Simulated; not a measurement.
# The cost of calculations on C2H5AlFLi

C2H5AlFLi has 10 atoms, and is taken here as neutral and with spin multiplicity 1. A run at the r²SCAN-D4/def2-SVP level (94 basis functions) needed 1.8 s, on 2 threads of an Arm Neoverse V2. Every run below took under ten seconds.

Neighbour distances include: Al–F 1.74 Å, Al–C 1.98 Å, Li–Al 2.58 Å, C–C 1.33 Å. Single points, computed with an electronic-structure code. Hardware for each run: 2 threads of an Arm Neoverse V2.

| Method | Basis | Energy (hartree) | Wall time | Notes |
| --- | --- | --- | --- | --- |
| r²SCAN-D4 | def2-SVP (94 functions) | −428.74640 | 1.8 s | no search from other starts |
| HF | STO-3G (34 functions) | −422.15820 | 0.12 s |  |

No ratio is drawn from the two times, since the runs differ in settings.

The r²SCAN-D4/def2-SVP run was launched with `dft run input.yaml --threads 2 --pin off --max-ram 4350MiB --events-out events.jsonl --progress --plain --runs-dir runs`.

Times are wall-clock times, each measured once on a shared host, where other jobs can slow it. The times of the program are those of a development build of December 2026. Unless noted, its times include a search for a lower state from other starts. Results belong to these settings; their convergence is not shown here.
